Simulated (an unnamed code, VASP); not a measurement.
# How long does r²SCAN take for CsSnI3?

The system is a crystal of composition CsSnI3. A relaxation of cell and atoms at the r²SCAN+rVV10 level (10 atoms, 4×4×4 k mesh) finished in 4.7 min in the unnamed code, on 4 threads of an Arm Neoverse V2.

Starting cell: 10 atoms, space group R-3, edges of 9.409 Å, angles of 52.9°, 49.09 Å³ per atom. Relaxation of cell and atoms, run with the unnamed code. Settings: plane waves to 500 eV with PAW; a 4×4×4 k mesh; no spin polarisation. r²SCAN+rVV10 took 4.7 min on 4 threads of an Arm Neoverse V2. Result: relaxed volume 48.93 Å³/atom, gap 2.90 eV.

The cell is the same as at the start above. Single point with forces and stress, run with VASP 6.6.1. Settings: plane waves to 500 eV with PAW (Cs_sv, I, Sn_d); a 4×4×4 k mesh; no spin polarisation; PBEsol. Result: gap 2.51 eV, pressure 0.0 GPa, largest force 0.010 eV/Å.

The r²SCAN+rVV10 run was launched with `dft run input.yaml --threads 4 --pin off --max-ram 4608MiB --backend cpu --events-out ev --progress --plain --runs-dir out`.

Each time is the wall time of a single run on a shared host, where other jobs can slow it. The unnamed code was a development build of December 2026, and later builds may differ in speed. Gaps are read on the k mesh, which can miss the band edges. The results hold for the settings shown, and need not be converged.
